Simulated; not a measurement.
# Timings for Al32As33: PBEsol and HSE06

The system is a supercell of composition Al32As33 with a charge of −2 per cell. A run at the HSE06 level (65 atoms, 1×1×1 shifted k mesh) finished in 45 s, on one NVIDIA GB200 GPU and 8 threads of an Arm Neoverse V2. Every run below took under a minute.

Cell: 65 atoms, edges of 11.348 Å, angles of 90°, 22.48 Å³ per atom. Single point with forces, populations and analysis of states, computed with an electronic-structure code. Settings: plane waves to 420 eV with PAW; a 1×1×1 shifted k mesh; spin-polarised; symmetry off. HSE06 took 45 s on one NVIDIA GB200 GPU and 8 threads of an Arm Neoverse V2. Result: largest force 0.330 eV/Å.

At one k point in this cell, the results of HSE06 may be off.

Starting cell: 65 atoms, edges of 11.348 Å, angles of 90°, 22.48 Å³ per atom. Its atoms' positions may differ from those above. Relaxation of the atoms, computed with an electronic-structure code. Further output: populations. Settings: plane waves to 420 eV with PAW; a 1×1×1 shifted k mesh; spin-polarised; symmetry off. PBEsol took 10 s on one NVIDIA GB200 GPU and 8 threads of an Arm Neoverse V2. Result: gap 0.11 eV, net moment 0.99 μB.

The HSE06 run was launched with `dft run in.yaml --threads 8 --pin off --max-ram 118750MiB --runs-dir r --events-out ev --progress --plain --backend cuda --devices 0, --max-vram 170GiB`.

Times are wall-clock times, each measured once on a host shared with other jobs, which makes it rough. Other jobs may have used the GPU too. The times of the program are those of a development build of December 2026. With spin, its times can include a search for a lower state. Gaps lie between the cell's highest filled and lowest empty level on the k mesh. Some runs may not have reached the lowest state. Results belong to these settings; their convergence is not shown here.
